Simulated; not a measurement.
# CH3AlNNa: results and run times by method

CH3AlNNa has 7 atoms, and is taken here as neutral and with spin multiplicity 1. A run at the CCSD(T)/def2-TZVPP level (178 basis functions) needed 38 s, on 2 threads of an Arm Neoverse V2. Every run below took under a minute.

Neighbour distances include: Na–Al 2.71 Å, Al–N 1.88 Å, Na–N 2.50 Å, C–N 1.20 Å. Single points, run with an electronic-structure code. Settings: def2-TZVPP (178 functions). Each one ran with 2 threads of an Arm Neoverse V2.

| Method | Energy (hartree) | Correlation energy (hartree) | HOMO–LUMO gap (eV) | Wall time | Notes |
| --- | --- | --- | --- | --- | --- |
| PBE-D4 | −499.01258 | – | – | 1.9 s |  |
| r²SCAN-D4 | −499.26413 | – | – | 4.0 s |  |
| B3LYP-D4 | −499.42079 | – | – | 2.5 s |  |
| PBE0-D4 | −499.03865 | – | 2.47 | 2.2 s |  |
| ωB97M-V | −499.28681 | – | – | 9.5 s |  |
| CCSD(T) | −498.49086 | −0.70634 | – | 38 s | 8 frozen orbitals |

With matching settings and hardware, r²SCAN-D4 took about 2.1 times as long as PBE-D4, ωB97M-V about 4.9 times and CCSD(T) about 19 times.

The CCSD(T) run was launched with `dft run in.yaml --threads 2 --pin off --events-out ev --progress --plain --max-ram 4352MiB`.

Times are wall-clock times, each measured once on a host shared with other jobs, which makes it rough. The program was a development build of December 2026, and later builds may differ in speed. Unless noted, its times include a search for a lower state from other starts. Results belong to these settings; their convergence is not shown here.
